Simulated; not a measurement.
# CH4FNO at 3 levels of theory: results, times and hardware

CH4FNO (SMILES NC(O)F) has 8 atoms, and is taken here as neutral and with spin multiplicity 1. A run at the CCSD(T)/def2-TZVP level (148 basis functions) needed 72 s, on 1 thread of an Intel Xeon at 2.5 GHz (Skylake/Cascade Lake). Every run below took under five minutes.

Neighbour distances include: C–F 1.39 Å, C–O 1.40 Å, C–N 1.42 Å, O–H 0.97 Å. Single points, computed with an electronic-structure code. Hardware for each run: 1 thread of an Intel Xeon at 2.5 GHz (Skylake/Cascade Lake).

| Method | Basis | Energy (hartree) | Correlation energy (hartree) | HOMO–LUMO gap (eV) | Dipole (D) | Wall time | Notes |
| --- | --- | --- | --- | --- | --- | --- | --- |
| PBE0 | def2-TZVPD (190 functions) | −270.17169 | – | 8.28 | 1.90 | 12 s | also forces |
| CCSD(T) | def2-TZVP (148 functions) | −269.97461 | −0.90935 | – | – | 72 s | 4 frozen orbitals |

No ratio is drawn from the two times, since the runs differ in settings.

Another geometry was used too. Neighbour distances include: C–F 1.38 Å, C–O 1.38 Å, C–N 1.41 Å, O–H 0.96 Å. Single point, run with an electronic-structure code. Settings: def2-SVP (76 functions); no search from other starts. r²SCAN-D4 took 3.3 s on 1 thread of an Intel Xeon at 2.5 GHz (Skylake/Cascade Lake). Result: energy −269.99177 hartree.

The CCSD(T)/def2-TZVP run was launched with `dft run input.yaml --threads 1 --pin off --max-ram 2610MiB --events-out events.jsonl --progress --plain --runs-dir runs`.

Each time is the wall time of a single run on a shared host, where other jobs can slow it. The times of the program are those of a development build of December 2026. Unless noted, its times include a search for a lower state from other starts. The results hold for the settings shown, and need not be converged.
